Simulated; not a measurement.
# CH3Cl at 3 levels of theory: results, times and hardware

CH3Cl (SMILES [CH2-][ClH+]) has 5 atoms, and is taken here as neutral and with spin multiplicity 1. A run at the CCSD(T)/def2-TZVPP level (115 basis functions) needed 18 s, on 1 thread of an AMD EPYC (Zen 3). Every run below took under a minute.

Neighbour distances: C–Cl 1.73 Å, Cl–H 1.43 Å, C–H 1.10 Å. Single points, run with an electronic-structure code. Hardware for each run: 1 thread of an AMD EPYC (Zen 3).

| Method | Basis | Energy (hartree) | Correlation energy (hartree) | HOMO–LUMO gap (eV) | Dipole (D) | Wall time | Notes |
| --- | --- | --- | --- | --- | --- | --- | --- |
| PBE0 | def2-TZVPD (110 functions) | −499.78599 | – | 4.75 | 2.11 | 5.1 s | also forces |
| CCSD(T) | def2-TZVPP (115 functions) | −499.40618 | −0.43989 | – | – | 18 s | 6 frozen orbitals |

No ratio is drawn from the two times, since the runs differ in settings.

Another geometry was used too. Neighbour distances: C–Cl 1.80 Å, Cl–H 1.30 Å, C–H 1.10 Å. Single point, run with an electronic-structure code. Settings: def2-SVP (47 functions); no search from other starts. r²SCAN-D4 took 3.0 s on 1 thread of an AMD EPYC (Zen 3). Result: energy −499.70650 hartree.

A busy host probably lengthened the run of r²SCAN-D4.

The CCSD(T)/def2-TZVPP run was launched with `dft run input.yaml --threads 1 --pin off --max-ram 2610MiB --events-out events.jsonl --progress --plain --runs-dir runs`.

Each time is the wall time of a single run on a shared host, where other jobs can slow it. The program was a development build of December 2026, and later builds may differ in speed. Unless noted, its times include a search for a lower state from other starts. Results belong to these settings; their convergence is not shown here.
